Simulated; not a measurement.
# How long does r²SCAN take for MoBr3?

The system is a crystal of composition MoBr3. A run at the r²SCAN level (8 atoms, 6×6×6 k mesh) needed 63 s, on 1 thread of an AMD EPYC 9R45 (Zen 5). Every run below took under five minutes.

Cell: 8 atoms, space group R-3, edges of 8.044 Å, angles of 49.1°, 34.14 Å³ per atom. Single points with forces, stress and populations, computed with an electronic-structure code. Settings: a 6×6×6 k mesh; spin-polarised. Hardware for each run: 1 thread of an AMD EPYC 9R45 (Zen 5).
- PBE (plane waves to 420 eV with PAW; also bands on a path, DOS, Bader charges and fields on a grid): 2.2 min; gap 1.14 eV, pressure 0.0 GPa, largest force 0.004 eV/Å, net moment 6.00 μB
- r²SCAN (plane waves to 500 eV with PAW): 63 s; gap 1.93 eV, pressure −0.4 GPa, largest force 0.032 eV/Å, net moment 6.00 μB

No ratio is drawn from the two times, since the runs differ in settings.

The r²SCAN run was launched with `dft run input.yaml --threads 1 --pin off --max-ram 2560MiB --backend cpu --events-out ev --progress --plain --runs-dir out`.

Each time is the wall time of a single run on a shared host, where other jobs can slow it. The program was a development build of December 2026, and later builds may differ in speed. With spin, its times can include a search for a lower state. Gaps are read on the k mesh, which can miss the band edges. Some runs may not have reached the lowest state. The results hold for the settings shown, and need not be converged.
